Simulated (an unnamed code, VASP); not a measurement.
Timings for Ga8AsP7: HSE06 and more

The system is a periodic cell of composition Ga8AsP7. A run at the HSE06 level (64 atoms, 1×1×1 k mesh) finished in 33 s in the unnamed code, on one NVIDIA GB300 GPU and 8 threads of an Arm Neoverse V2.

Cell: 64 atoms, space group P1, edges of 10.946 Å, angles of 90°, 20.49 Å³ per atom. Single points with forces, populations and analysis of states, run with the unnamed code. Settings: a 1×1×1 k mesh; no spin polarisation. Each run used one NVIDIA GB300 GPU and 8 threads of an Arm Neoverse V2.

Method  Basis        Gap (eV)  Largest force (eV/Å)  Wall time
r²SCAN  PAW, 500 eV  1.79      0.040                 5.2 s
HSE06   PAW, 420 eV  2.20      0.034                 33 s

No ratio is drawn from the two times, since the runs differ in settings.

The cell is the same as above. Single points with forces and stress, computed with VASP 6.6.1. Settings: plane waves to 520 eV with PAW (As, Ga_d, P); no spin polarisation. Each run used 1 MPI rank on a virtual AMD Turin.

Method  k mesh         Gap (eV)  Pressure (GPa)  Largest force (eV/Å)
PBEsol  1×1×1 shifted  2.43      0.0             0.030
r²SCAN  1×1×1          1.79      0.7             0.049

r²SCAN includes a first step with PBE.

Each step of the r²SCAN (VASP) run was launched with:
    mpirun -np 1 vasp_gam > vasp.out

Times are wall-clock times, each measured once on a shared host, where other jobs can slow it. Other jobs may have used the GPU too. The unnamed code was a development build of December 2026, and later builds may differ in speed. Gaps are read on the k mesh, which can miss the band edges. Results belong to these settings; their convergence is not shown here.
